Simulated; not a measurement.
# What BLYP and CCSD(T) cost for InGaSiH4

InGaSiH4 has 7 atoms, and is taken here as neutral and with spin multiplicity 1. A run at the CCSD(T)/def2-TZVPP level (196 basis functions) finished in 1.8 min, on 2 threads of an Arm Neoverse V1. Every run below took under five minutes.

Neighbour distances include: In–Si 3.02 Å, Ga–Si 2.68 Å, In–H 2.11 Å, Ga–H 1.80 Å. Single points, run with an electronic-structure code. Settings: core potential. Each run used 2 threads of an Arm Neoverse V1.

| Method | Basis | Energy (hartree) | Correlation energy (hartree) | HOMO–LUMO gap (eV) | Dipole (D) | Wall time | Notes |
| --- | --- | --- | --- | --- | --- | --- | --- |
| BLYP-D4 | def2-TZVPP (196 functions) | −2406.92779 | – | 1.47 | – | 3.9 s |  |
| revPBE-D4 | def2-TZVPP (196 functions) | −2406.75835 | – | 1.54 | – | 3.1 s |  |
| B97M-V | def2-TZVPP (196 functions) | −2406.44245 | – | 1.54 | – | 15 s |  |
| r²SCAN-D4 | def2-TZVPP (196 functions) | −2406.91058 | – | 1.79 | 2.15 | 8.0 s | also forces |
| HSE06-D4 | def2-TZVPP (196 functions) | −2406.49947 | – | 2.16 | – | 5.5 s |  |
| PBE0-D4 | def2-TZVPP (196 functions) | −2406.50812 | – | 2.88 | – | 4.7 s |  |
| r²SCANh-D4 | def2-TZVPP (196 functions) | −2406.88303 | – | 2.30 | – | 8.5 s |  |
| PBE-QIDH | def2-TZVPP (196 functions) | −2405.85944 | – | – | – | 9.5 s | 18 frozen orbitals |
| MP2 | def2-QZVPP (361 functions) | −2404.83235 | −1.07972 | – | – | 37 s | 18 frozen orbitals |
| RPA@PBE | def2-TZVPP (196 functions) | −2404.65490 | −1.01465 | – | – | 8.5 s | 18 frozen orbitals |
| CCSD(T) | def2-TZVPP (196 functions) | −2404.38382 | −0.68111 | – | – | 1.8 min | 18 frozen orbitals |

On like hardware and at like settings, PBE-QIDH/def2-TZVPP took about 2.5 times as long as BLYP-D4/def2-TZVPP, RPA@PBE/def2-TZVPP about 2.2 times and CCSD(T)/def2-TZVPP about 29 times. No ratio to BLYP-D4/def2-TZVPP is drawn for r²SCAN-D4/def2-TZVPP or MP2/def2-QZVPP, since the runs differ in settings.

The CCSD(T)/def2-TZVPP run was launched with `dft run in.yaml --threads 2 --pin off --events-out ev --progress --plain --max-ram 4352MiB`.

Each time is the wall time of a single run on a host shared with other jobs, which makes it rough. The times of the program are those of a development build of December 2026. Unless noted, its times include a search for a lower state from other starts. Results belong to these settings; their convergence is not shown here.
